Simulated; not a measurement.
Timings for C3H5GeNSi: r²SCAN, CCSD(T) and more

C3H5GeNSi (SMILES C#[C][GeH]([SiH3])[C]#N) has 11 atoms, and is taken here as neutral and with spin multiplicity 1. A run at the CCSD(T)/def2-SVP level (131 basis functions) took 30 s, on 2 threads of an AMD EPYC 7R43 (Zen 3). Every run below took under a minute.

Neighbour distances include: Ge–Si 2.38 Å, Ge–C 1.89 to 1.93 Å, C–N 1.17 Å, C–C 1.22 Å. Single points, run with an electronic-structure code. Hardware for each run: 2 threads of an AMD EPYC 7R43 (Zen 3).

Method   Basis                       Energy (hartree)  Correlation energy (hartree)  Wall time  Notes
MP2      def2-TZVPP (284 functions)  −2536.28950       −1.01325                      15 s       18 frozen orbitals
CCSD(T)  def2-SVP (131 functions)    −2535.63580       −0.92568                      30 s       18 frozen orbitals

No ratio is drawn from the two times, since the runs differ in settings.

Another geometry was used too. Neighbour distances include: Ge–Si 2.35 Å, Ge–C 1.91 to 1.92 Å, C–N 1.15 Å, C–C 1.20 Å. Single point, computed with an electronic-structure code. Settings: def2-SVP (131 functions); no search from other starts. r²SCAN-D4 took 3.9 s on 2 threads of an AMD EPYC 7R43 (Zen 3). Result: energy −2537.86451 hartree, HOMO–LUMO gap 6.11 eV.

The CCSD(T)/def2-SVP run was launched with:
    dft run input.yaml --threads 2 --pin off --max-ram 5220MiB --events-out events.jsonl --progress --plain --runs-dir runs

Times are wall-clock times, each measured once on a shared host, where other jobs can slow it. The program was a development build of December 2026, and later builds may differ in speed. Unless noted, its times include a search for a lower state from other starts. The results hold for the settings shown, and need not be converged.
